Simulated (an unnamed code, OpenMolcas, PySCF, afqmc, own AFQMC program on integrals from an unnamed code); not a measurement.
# How long does AFQMC/HF take for Br2?

Br2 has 2 atoms, and is taken here with a charge of +1 and with spin multiplicity 2. A run at the AFQMC/HF/cc-pVDZ level (54 basis functions) took 2.9 min in afqmc, on 1 thread of an Arm Neoverse V1, building on an earlier run.

Neighbour distances: Br–Br 2.28 Å. Single points, computed with the unnamed code. Settings: unrestricted.

| Method | Basis | Energy (hartree) | Correlation energy (hartree) | Notes |
| --- | --- | --- | --- | --- |
| PBE | aug-cc-pVTZ (118 functions) | −5147.24778 | – |  |
| SVWN5 | aug-cc-pVTZ (118 functions) | −5140.92202 | – |  |
| r²SCAN | aug-cc-pVTZ (118 functions) | −5147.97722 | – |  |
| HF | aug-cc-pVTZ (118 functions) | −5144.54101 | – |  |
| HSE06 | aug-cc-pVTZ (118 functions) | −5147.42199 | – |  |
| PBE0 | aug-cc-pVTZ (118 functions) | −5147.41256 | – |  |
| ωB97M-V | aug-cc-pVTZ (118 functions) | −5147.71610 | – |  |
| B2PLYP | aug-cc-pVTZ (118 functions) | −5147.21786 | – | 18 frozen orbitals |
| MP2 | aug-cc-pVTZ (118 functions) | −5144.97761 | −0.43660 | 18 frozen orbitals |
| RPA@PBE | aug-cc-pVTZ (118 functions) | −5145.21655 | −0.70983 | 18 frozen orbitals |
| CCSD(T) | aug-cc-pVTZ (118 functions) | −5145.02544 | −0.48443 | 18 frozen orbitals |
| CCSDT | STO-3G (36 functions) | −5089.07097 | −0.04875 | 18 frozen orbitals |
| CCSDT(Q) | STO-3G (36 functions) | −5089.07097 | −0.04875 | 18 frozen orbitals |
| CCSDTQ | STO-3G (36 functions) | −5089.07097 | −0.04875 | 18 frozen orbitals |

No ratio to PBE/aug-cc-pVTZ is drawn for the higher levels, because of different hardware or settings or searches for a lower state. MP2/aug-cc-pVTZ gives 90 % of the correlation energy of CCSD(T)/aug-cc-pVTZ. The T1 diagnostic reaches 0.049, so coupled cluster is less dependable here than usual.

Another geometry was used too. Neighbour distances: Br–Br 2.19 Å. Single point, computed with afqmc (an in-house AFQMC program). Settings: cc-pVDZ (54 functions); unrestricted; 13 correlated electrons; integrals made beforehand. AFQMC/HF (phaseless, with the HF trial state; statistical error 1.82 millihartree) took 2.9 min on 1 thread of an Arm Neoverse V1. Result: energy −5144.62610 hartree.

Neighbour distances: Br–Br 2.28 Å. Single points, run with PySCF 2.14.0. Settings: aug-cc-pVTZ (118 functions); unrestricted. Each one ran with 1 thread of an Arm Neoverse V2.

| Method | Energy (hartree) | Notes |
| --- | --- | --- |
| PBE | −5147.24778 |  |
| r²SCAN | −5147.97722 |  |
| B3LYP | −5148.06643 |  |
| B2PLYP | −5147.21786 | 18 frozen orbitals |

The geometry is the same as just above. Single points, run with OpenMolcas 26.06. Settings: aug-cc-pVTZ (118 functions); unrestricted. Each run used 1 thread of an Arm Neoverse V1.

| Method | Energy (hartree) |
| --- | --- |
| PBE | −5147.24779 |
| r²SCAN | −5147.97736 |
| HF | −5144.53966 |
| PBE0 | −5147.41257 |

The AFQMC/HF/cc-pVDZ run was launched with `afqmc ham --method phaseless --trial hf --walkers 120 --populations 1 --least-time 40 --time-step 0.005 --steps-per-block 20 --equilibration-blocks 112 --max-blocks 600 --target-error 0.00129 --factor-cut 1e-05 --start spin_pure --seed 8244 --taylor-order 6`.

Each time is the wall time of a single run on a shared host, where other jobs can slow it. The unnamed code was a development build of December 2026. Results belong to these settings; their convergence is not shown here.
